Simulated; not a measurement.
# How long does CCSD(T) take for C3H3BrN2S?

C3H3BrN2S (SMILES Sn1ccnc1Br) has 10 atoms, and is taken here as neutral and with spin multiplicity 1. A run at the CCSD(T)/def2-SVP level (135 basis functions) needed 72 s, on 2 threads of an Intel Xeon at 2.5 GHz (Skylake/Cascade Lake). Every run below took under five minutes.

Neighbour distances include: C–Br 1.86 Å, N–S 1.71 Å, C–N 1.30 to 1.39 Å, C–C 1.37 Å. Single points, run with an electronic-structure code. Each one ran with 2 threads of an Intel Xeon at 2.5 GHz (Skylake/Cascade Lake).

| Method | Basis | Energy (hartree) | Correlation energy (hartree) | Wall time | Notes |
| --- | --- | --- | --- | --- | --- |
| MP2 | def2-TZVPP (287 functions) | −3195.56836 | −1.32281 | 33 s | 19 frozen orbitals |
| CCSD(T) | def2-SVP (135 functions) | −3194.68236 | −1.14593 | 72 s | 19 frozen orbitals |

No ratio is drawn from the two times, since the runs differ in settings.

Another geometry was used too. Neighbour distances include: C–Br 1.86 Å, N–S 1.71 Å, C–N 1.29 to 1.38 Å, C–C 1.36 Å. Single point, computed with an electronic-structure code. Settings: def2-SVP (135 functions); no search from other starts. r²SCAN-D4 took 6.0 s on 2 threads of an Intel Xeon at 2.5 GHz (Skylake/Cascade Lake). Result: energy −3197.18070 hartree, HOMO–LUMO gap 4.54 eV.

The CCSD(T)/def2-SVP run was launched with `dft run input.yaml --threads 2 --pin off --max-ram 5220MiB --events-out events.jsonl --progress --plain --runs-dir runs`.

Each time is the wall time of a single run on a shared host, where other jobs can slow it. The program was a development build of December 2026, and later builds may differ in speed. Unless noted, its times include a search for a lower state from other starts. Results belong to these settings; their convergence is not shown here.
